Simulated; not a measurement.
How long does r²SCAN take for Sr2Pt2In?

The system is a crystal of composition Sr2Pt2In. A relaxation of cell and atoms at the r²SCAN level (10 atoms, 5×5×3 k mesh) needed 50 s, on 4 threads of an Intel Xeon Platinum 8375C (Ice Lake).

Starting cell: 10 atoms, space group C2/c, edges of 5.944, 5.944 and 8.303 Å, angles of 101.3°, 101.3° and 60.5°, 24.86 Å³ per atom. Relaxations of cell and atoms, run with an electronic-structure code. Settings: no spin polarisation.

Method  Basis                         k mesh  Relaxed volume (Å³/atom)  Gap (eV)  Wall time  Hardware                                         Notes
PBEsol  PAW, 420 eV                   8×8×6   24.47                     none      15 min     1 thread, Arm Neoverse V1                        also fields on a grid
r²SCAN  PAW (an earlier set), 500 eV  5×5×3   25.20                     none      50 s       4 threads, Intel Xeon Platinum 8375C (Ice Lake)

No ratio is drawn from the two times, since the runs differ in hardware and settings.

The r²SCAN run was launched with:
    dft run input.yaml --threads 4 --pin off --max-ram 10240MiB --backend cpu --events-out ev --progress --plain --runs-dir out

Each time is the wall time of a single run on a host shared with other jobs, which makes it rough. The times of the program are those of a development build of December 2026. The results hold for the settings shown, and need not be converged.
